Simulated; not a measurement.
# How long does r²SCAN take for C2H3FO3S?

C2H3FO3S (SMILES O=S1(=O)OCC1F) has 10 atoms, and is taken here as neutral and with spin multiplicity 1. A run at the r²SCAN-D4/def2-SVP level (117 basis functions) finished in 2.6 s, on 2 threads of an Arm Neoverse V1. Every run below took under ten seconds.

Neighbour distances include: S–O 1.42 to 1.65 Å, C–S 1.86 Å, C–F 1.35 Å, C–O 1.42 Å. Single points, run with an electronic-structure code. Each one ran with 2 threads of an Arm Neoverse V1.

| Method | Basis | Energy (hartree) | Wall time | Notes |
| --- | --- | --- | --- | --- |
| r²SCAN-D4 | def2-SVP (117 functions) | −800.95810 | 2.6 s | no search from other starts |
| HF | STO-3G (42 functions) | −788.86595 | 0.24 s |  |

No ratio is drawn from the two times, since the runs differ in settings.

The r²SCAN-D4/def2-SVP run was launched with `dft run input.yaml --threads 2 --pin off --max-ram 4350MiB --events-out events.jsonl --progress --plain --runs-dir runs`.

Each time is the wall time of a single run on a shared host, where other jobs can slow it. The times of the program are those of a development build of December 2026. Unless noted, its times include a search for a lower state from other starts. The results hold for the settings shown, and need not be converged.
